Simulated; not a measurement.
# What PBE and PBE0 cost for C4BrCoO4

C4BrCoO4 has 10 atoms, and is taken here as neutral and with spin multiplicity 3, which need not be its ground state. A run at the PBE0-D4/def2-TZVP level (341 basis functions) took 28 s, on 4 threads of an Arm Neoverse V2, building on an earlier run. Every run below took under a minute.

Neighbour distances: Co–Br 2.47 Å, Co–C 1.90 to 2.04 Å, C–O 1.13 Å. Single points, run with an electronic-structure code. Settings: unrestricted; no search from other starts. Each run used 4 threads of an Arm Neoverse V2.

| Method | Basis | Energy (hartree) | Wall time | Notes |
| --- | --- | --- | --- | --- |
| PBE-D4 | def2-TZVP (341 functions) | −4409.47409 | 11 s | started from an earlier run |
| revPBE-D4 | def2-TZVP (341 functions) | −4410.15361 | 12 s | started from an earlier run |
| r²SCAN-D4 | def2-TZVP (341 functions) | −4410.30912 | 26 s | started from an earlier run |
| HF | STO-3G (76 functions) | −4356.04303 | 5.5 s |  |
| PBE0-D4 | def2-TZVP (341 functions) | −4409.50497 | 28 s | started from an earlier run |

No ratio to PBE-D4/def2-TZVP is drawn for r²SCAN-D4/def2-TZVP or PBE0-D4/def2-TZVP, because of a start from an earlier run. ⟨S²⟩ of the unrestricted determinant reaches 3.93, against 2.00 for a pure spin state.

The PBE0-D4/def2-TZVP run was launched with `dft run in.yaml --threads 4 --pin off --events-out ev --progress --plain --max-ram 4787MiB`.

Times are wall-clock times, each measured once on a host shared with other jobs, which makes it rough. The times of the program are those of a development build of December 2026. Results belong to these settings; their convergence is not shown here.
